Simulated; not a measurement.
# What PBE0 and CCSD(T) cost for C3H5Au

C3H5Au (SMILES C=[C](C)[Au]) has 9 atoms, and is taken here as neutral and with spin multiplicity 1. A run at the CCSD(T)/def2-TZVP level (163 basis functions) took 3.7 min, on 2 threads of an AMD EPYC (Zen 3). Every run below took under five minutes.

Neighbour distances: Au–C 2.01 Å, C–C 1.34 to 1.50 Å, C–H 1.09 to 1.10 Å. Single points, computed with an electronic-structure code. Settings: core potential. Each one ran with 2 threads of an AMD EPYC (Zen 3).
- PBE0 (def2-TZVPD, 199 functions; also forces): 20 s; energy −252.91878 hartree, HOMO–LUMO gap 4.76 eV, dipole 0.53 D
- CCSD(T) (def2-TZVP, 163 functions; 3 frozen orbitals): 3.7 min; energy −252.26396 hartree, correlation energy −0.96609 hartree

No ratio is drawn from the two times, since the runs differ in settings.

The CCSD(T)/def2-TZVP run was launched with `dft run input.yaml --threads 2 --pin off --max-ram 4350MiB --events-out events.jsonl --progress --plain --runs-dir runs`.

Times are wall-clock times, each measured once on a shared host, where other jobs can slow it. The times of the program are those of a development build of December 2026. Unless noted, its times include a search for a lower state from other starts. Results belong to these settings; their convergence is not shown here.
